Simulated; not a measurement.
# What HF and r²SCAN cost for CH2BBrZn

CH2BBrZn has 6 atoms, and is taken here as neutral and with spin multiplicity 1. A run at the r²SCAN-D4/def2-SVP level (101 basis functions) finished in 1.7 s, on 1 thread of an Intel Xeon 6975P-C (Granite Rapids). Every run below took under ten seconds.

Neighbour distances include: C–Br 1.95 Å, Zn–B 2.02 Å, B–C 1.41 Å, C–H 1.08 Å. Single points, run with an electronic-structure code. Each one ran with 1 thread of an Intel Xeon 6975P-C (Granite Rapids).

| Method | Basis | Energy (hartree) | Wall time | Notes |
| --- | --- | --- | --- | --- |
| r²SCAN-D4 | def2-SVP (101 functions) | −4416.94977 | 1.7 s | no search from other starts |
| HF | STO-3G (48 functions) | −4364.80479 | 0.96 s |  |

No cost ratio is given, since the runs differ in settings.

The r²SCAN-D4/def2-SVP run was launched with `dft run input.yaml --threads 1 --pin off --max-ram 2610MiB --events-out events.jsonl --progress --plain --runs-dir runs`.

Times are wall-clock times, each measured once on a host shared with other jobs, which makes it rough. The times of the program are those of a development build of December 2026. Unless noted, its times include a search for a lower state from other starts. The results hold for the settings shown, and need not be converged.
